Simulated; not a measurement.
# C5H10S2: results and run times by method

C5H10S2 (SMILES C1CSCCSC1) has 17 atoms, and is taken here as neutral and with spin multiplicity 1. A run at the CCSD(T)/def2-SVP level (156 basis functions) needed 35 s, on 4 threads of an Arm Neoverse V2. Every run below took under a minute.

Neighbour distances: C–S 1.83 to 1.84 Å, C–C 1.52 Å, C–H 1.10 Å. Single points, run with an electronic-structure code. Hardware for each run: 4 threads of an Arm Neoverse V2.

| Method | Basis | Energy (hartree) | Correlation energy (hartree) | Wall time | Notes |
| --- | --- | --- | --- | --- | --- |
| MP2 | def2-TZVPP (379 functions) | −991.52023 | −1.21653 | 11 s | 15 frozen orbitals |
| CCSD(T) | def2-SVP (156 functions) | −990.90284 | −1.09069 | 35 s | 15 frozen orbitals |

No ratio is drawn from the two times, since the runs differ in settings.

Another geometry was used too. Neighbour distances: C–S 1.82 to 1.84 Å, C–C 1.51 to 1.52 Å, C–H 1.09 Å. Single point, computed with an electronic-structure code. Settings: def2-SVP (156 functions); no search from other starts. r²SCAN-D4 took 2.2 s on 4 threads of an Arm Neoverse V2. Result: energy −992.36555 hartree.

The CCSD(T)/def2-SVP run was launched with `dft run input.yaml --threads 4 --pin off --max-ram 7830MiB --events-out events.jsonl --progress --plain --runs-dir runs`.

Each time is the wall time of a single run on a host shared with other jobs, which makes it rough. The times of the program are those of a development build of December 2026. Unless noted, its times include a search for a lower state from other starts. The results hold for the settings shown, and need not be converged.
